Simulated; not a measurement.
# La3Tl at 2 levels of theory: results, times and hardware

The system is a crystal of composition La3Tl. A run at the r²SCAN level (4 atoms, 6×6×6 k mesh) needed 22 s, on 1 thread of an Intel Xeon at 2.7 GHz. Every run below took under a minute.

Cell: 4 atoms, space group Pm-3m, edges of 5.081 Å, angles of 89.9°, 32.80 Å³ per atom. Single points with forces and stress, run with an electronic-structure code. Settings: a 6×6×6 k mesh; no spin polarisation. Each one ran with 1 thread of an Intel Xeon at 2.7 GHz.
- PBE (plane waves to 420 eV with PAW; also bands on a path, DOS, Bader charges, populations and fields on a grid): 59 s; no gap, pressure 0.0 GPa
- r²SCAN (plane waves to 500 eV with PAW): 22 s; no gap, pressure −0.3 GPa

No ratio is drawn from the two times, since the runs differ in settings.

The r²SCAN run was launched with `dft run input.yaml --threads 1 --pin off --max-ram 2560MiB --backend cpu --events-out ev --progress --plain --runs-dir out`.

Times are wall-clock times, each measured once on a shared host, where other jobs can slow it. The times of the program are those of a development build of December 2026. Results belong to these settings; their convergence is not shown here.
